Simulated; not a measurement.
How long does CCSD(T) take for InTe3?

InTe3 has 4 atoms, and is taken here with a charge of +1 and with spin multiplicity 1. A run at the CCSD(T)/def2-SVP level (104 basis functions) finished in 25 s, on 4 threads of an Arm Neoverse V1, building on an earlier run.

Neighbour distances: Te–Te 2.73 Å, In–Te 3.09 Å. Single points, computed with an electronic-structure code. Settings: no search from other starts; core potential. Each one ran with 4 threads of an Arm Neoverse V1.

Method     Basis                      Energy (hartree)  Correlation energy (hartree)  HOMO–LUMO gap (eV)  Wall time  Notes
PBE-D4     def2-TZVP (200 functions)  −994.09573        –                             0.66                2.6 s      started from an earlier run
r²SCAN-D4  def2-TZVP (200 functions)  −994.47133        –                             0.76                6.0 s      started from an earlier run
PBE0-D4    def2-TZVP (200 functions)  −994.12208        –                             1.91                4.8 s
CCSD(T)    def2-SVP (104 functions)   −990.51549        −0.48427                      –                   25 s       16 frozen orbitals; started from an earlier run

No ratio to PBE-D4/def2-TZVP is drawn for r²SCAN-D4/def2-TZVP, PBE0-D4/def2-TZVP or CCSD(T)/def2-SVP, because of different settings or a start from an earlier run.

The CCSD(T)/def2-SVP run was launched with:
    dft run in.yaml --threads 4 --pin off --events-out ev --progress --plain --max-ram 4787MiB

Each time is the wall time of a single run on a host shared with other jobs, which makes it rough. The program was a development build of December 2026, and later builds may differ in speed. The results hold for the settings shown, and need not be converged.
